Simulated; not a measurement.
# How long does PBE0 take for C4H2Mg?

C4H2Mg has 7 atoms, and is taken here as neutral and with spin multiplicity 3, which need not be its ground state. A run at the PBE0-D4/def2-TZVP level (168 basis functions) finished in 39 s, on 4 threads of an AMD EPYC 7R43 (Zen 3).

Neighbour distances: Mg–C 2.03 Å, C–C 1.24 Å, C–H 1.08 Å. Single points, computed with an electronic-structure code. Settings: def2-TZVP (168 functions); unrestricted; no search from other starts. Hardware for each run: 4 threads of an AMD EPYC 7R43 (Zen 3).

| Method | Energy (hartree) | Wall time | Notes |
| --- | --- | --- | --- |
| PBE-D4 | −353.14134 | 28 s | started from an earlier run |
| r²SCAN-D4 | −353.35077 | 11 s | started from an earlier run |
| PBE0-D4 | −353.16640 | 39 s |  |

No ratio to PBE-D4 is drawn for r²SCAN-D4 or PBE0-D4, because of different settings or a start from an earlier run.

The PBE0-D4 run was launched with `dft run in.yaml --threads 4 --pin off --events-out ev --progress --plain --max-ram 3916MiB`.

Each time is the wall time of a single run on a host shared with other jobs, which makes it rough. The times of the program are those of a development build of December 2026. Results belong to these settings; their convergence is not shown here.
